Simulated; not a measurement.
# How long does CCSD(T) take for ReO3F?

ReO3F (SMILES [O]=[Re](=[O])(=[O])[F]) has 5 atoms, and is taken here as neutral and with spin multiplicity 1. A run at the CCSD(T)/def2-TZVPP level (180 basis functions) finished in 14 s, on one NVIDIA H100 GPU and 2 threads of an AMD EPYC 7R13 (Zen 3). Every run below took under a minute.

Neighbour distances: Re–F 1.84 Å, Re–O 1.69 Å. Single points, run with an electronic-structure code. Settings: core potential.

| Method | Basis | Energy (hartree) | Correlation energy (hartree) | HOMO–LUMO gap (eV) | Dipole (D) | Wall time | Hardware | Notes |
| --- | --- | --- | --- | --- | --- | --- | --- | --- |
| LDA | def2-TZVPP (180 functions) | −401.82569 | – | 4.67 | – | 1.9 s | 2 threads, AMD EPYC 7R13 (Zen 3) |  |
| BLYP-D4 | def2-TZVPP (180 functions) | −404.12648 | – | 4.65 | – | 2.7 s | 2 threads, AMD EPYC 7R13 (Zen 3) |  |
| B97M-V | def2-TZVPP (180 functions) | −404.01571 | – | 5.21 | – | 9.5 s | 2 threads, AMD EPYC 7R13 (Zen 3) |  |
| r²SCAN-D4 | def2-TZVPP (180 functions) | −404.03633 | – | 5.07 | 1.18 | 9.0 s | 2 threads, AMD EPYC 7R13 (Zen 3) | also forces |
| HSE06-D4 | def2-TZVPP (180 functions) | −403.75458 | – | 6.24 | – | 4.6 s | 2 threads, AMD EPYC 7R13 (Zen 3) |  |
| PBE0-D4 | def2-TZVPP (180 functions) | −403.76769 | – | 7.03 | – | 3.1 s | 2 threads, AMD EPYC 7R13 (Zen 3) |  |
| ωB97X-V | def2-TZVPP (180 functions) | −403.94465 | – | 11.63 | – | 9.0 s | 2 threads, AMD EPYC 7R13 (Zen 3) |  |
| PBE-QIDH | def2-TZVPP (180 functions) | −403.61977 | – | – | – | 9.0 s | 2 threads, AMD EPYC 7R13 (Zen 3) | 4 frozen orbitals |
| RPA@PBE | def2-TZVPP (180 functions) | −403.82783 | −2.18454 | – | – | 7.0 s | 2 threads, AMD EPYC 7R13 (Zen 3) | 4 frozen orbitals |
| CCSD(T) | def2-SVP (88 functions) | −402.47993 | −1.20797 | – | – | 8.6 s | 2 threads, AMD EPYC 7R13 (Zen 3) | 4 frozen orbitals |
| CCSD(T) | def2-TZVPP (180 functions) | −403.31331 | −1.57276 | – | – | 14 s | 1 × NVIDIA H100 + 2 threads, AMD EPYC 7R13 (Zen 3) | 4 frozen orbitals |

No ratio to LDA/def2-TZVPP is drawn for the higher levels, because of different hardware or settings or possibly different loads on the hosts. A busy host probably lengthened the runs of r²SCAN-D4/def2-TZVPP and CCSD(T)/def2-TZVPP.

Another geometry was used too. Neighbour distances: Re–F 1.85 Å, Re–O 1.69 Å. Single points, run with an electronic-structure code. Settings: def2-TZVP (164 functions); no search from other starts; core potential; started from an earlier run. Each run used 4 threads of an Arm Neoverse V2.

| Method | Energy (hartree) | Correlation energy (hartree) | HOMO–LUMO gap (eV) | Wall time | Notes |
| --- | --- | --- | --- | --- | --- |
| PBE-D4 | −403.87688 | – | 4.64 | 0.95 s |  |
| MP2 | −403.25387 | −1.52925 | – | 1.3 s | 4 frozen orbitals |

No ratio is drawn from the two times, because of a start from an earlier run.

The CCSD(T)/def2-TZVPP run was launched with `dft run in.yaml --threads 2 --pin off --events-out ev --progress --plain --max-ram 32768MiB --backend cuda --devices 0, --max-vram 18GiB`.

Each time is the wall time of a single run on a host shared with other jobs, which makes it rough. Other jobs may have used the GPU too. The times of the program are those of a development build of December 2026. Unless noted, its times include a search for a lower state from other starts. Results belong to these settings; their convergence is not shown here.
